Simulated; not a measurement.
# C7H9P at 3 levels of theory: results, times and hardware

C7H9P (SMILES Cc1ccpc(C)c1) has 17 atoms, and is taken here as neutral and with spin multiplicity 1. A run at the CCSD(T)/def2-SVP level (161 basis functions) took 92 s, on 2 threads of an Arm Neoverse V2. Every run below took under five minutes.

Neighbour distances: C–P 1.74 to 1.75 Å, C–C 1.39 to 1.51 Å, C–H 1.10 Å. Single points, run with an electronic-structure code. Each run used 2 threads of an Arm Neoverse V2.

| Method | Basis | Energy (hartree) | Correlation energy (hartree) | Wall time | Notes |
| --- | --- | --- | --- | --- | --- |
| MP2 | def2-TZVPP (385 functions) | −612.44012 | −1.29101 | 29 s | 12 frozen orbitals |
| CCSD(T) | def2-SVP (161 functions) | −611.90950 | −1.17021 | 92 s | 12 frozen orbitals |

No cost ratio is given, since the runs differ in settings.

Another geometry was used too. Neighbour distances: C–P 1.73 to 1.75 Å, C–C 1.38 to 1.50 Å, C–H 1.08 to 1.09 Å. Single point, computed with an electronic-structure code. Settings: def2-SVP (161 functions); no search from other starts. r²SCAN-D4 took 4.8 s on 2 threads of an Arm Neoverse V2. Result: energy −613.01923 hartree, HOMO–LUMO gap 4.13 eV.

The CCSD(T)/def2-SVP run was launched with `dft run input.yaml --threads 2 --pin off --max-ram 5220MiB --events-out events.jsonl --progress --plain --runs-dir runs`.

Times are wall-clock times, each measured once on a shared host, where other jobs can slow it. The times of the program are those of a development build of December 2026. Unless noted, its times include a search for a lower state from other starts. The results hold for the settings shown, and need not be converged.
